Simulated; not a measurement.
# How long does r²SCAN take for Ge127Sb?

The system is a supercell of composition Ge127Sb with a charge of +2 per cell. A run at the r²SCAN level (128 atoms, 1×1×1 shifted k mesh) finished in 30 s, on one NVIDIA GB200 GPU and 8 threads of an Arm Neoverse V2. Every run below took under a minute.

Cell: 128 atoms, edges of 16.053 Å, angles of 60°, 22.85 Å³ per atom. Single point with forces, populations and analysis of states, computed with an electronic-structure code. Settings: plane waves to 500 eV with PAW; a 1×1×1 shifted k mesh; spin-polarised; symmetry off. r²SCAN took 30 s on one NVIDIA GB200 GPU and 8 threads of an Arm Neoverse V2. Result: no gap, largest force 0.049 eV/Å.

Starting cell: 128 atoms, edges of 16.053 Å, angles of 60°, 22.85 Å³ per atom. Its atoms' positions may differ from those above. Relaxation of the atoms, computed with an electronic-structure code. Further output: populations. Settings: plane waves to 420 eV with PAW; a 1×1×1 shifted k mesh; spin-polarised; symmetry off. PBEsol took 19 s on one NVIDIA GB200 GPU and 8 threads of an Arm Neoverse V2. Result: no gap.

The r²SCAN run was launched with `dft run in.yaml --threads 8 --pin off --max-ram 118750MiB --runs-dir r --events-out ev --progress --plain --backend cuda --devices 0, --max-vram 170GiB`.

Each time is the wall time of a single run on a host shared with other jobs, which makes it rough. Other jobs may have used the GPU too. The times of the program are those of a development build of December 2026. With spin, its times can include a search for a lower state. The 1×1×1 mesh is coarse, and a denser one would cost more. Some runs may not have reached the lowest state. Results belong to these settings; their convergence is not shown here.
